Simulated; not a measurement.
# How long does r²SCAN take for SrTiO3?

The system is a crystal of composition SrTiO3. A relaxation of cell and atoms at the r²SCAN+rVV10 level (10 atoms, 6×6×6 k mesh) needed 58 s, on 4 threads of an Intel Xeon Platinum 8581C (Emerald Rapids).

Starting cell: 10 atoms, space group R-3, edges of 5.355, 5.355 and 6.078 Å, angles of 90°, 116.1° and 120°, 13.00 Å³ per atom. Relaxation of cell and atoms, run with an electronic-structure code. Settings: plane waves to 500 eV with PAW; a 6×6×6 k mesh; no spin polarisation. r²SCAN+rVV10 took 58 s on 4 threads of an Intel Xeon Platinum 8581C (Emerald Rapids). Result: relaxed volume 13.09 Å³/atom, gap 4.15 eV.

Starting cell: 10 atoms, edges of 5.280, 5.280 and 5.764 Å, angles of 90.4°, 116.8° and 119.3°, 11.96 Å³ per atom. Relaxation of cell and atoms, computed with an electronic-structure code. Settings: plane waves to 420 eV with PAW; a 6×6×4 k mesh; no spin polarisation. PBEsol took 1.7 min on 4 threads of an Intel Xeon Platinum 8581C (Emerald Rapids). Result: relaxed volume 13.00 Å³/atom, gap 3.72 eV.

The r²SCAN+rVV10 run was launched with `dft run input.yaml --threads 4 --pin off --max-ram 4608MiB --backend cpu --events-out ev --progress --plain --runs-dir out`.

Times are wall-clock times, each measured once on a shared host, where other jobs can slow it. The program was a development build of December 2026, and later builds may differ in speed. Gaps are read on the k mesh, which can miss the band edges. Results belong to these settings; their convergence is not shown here.
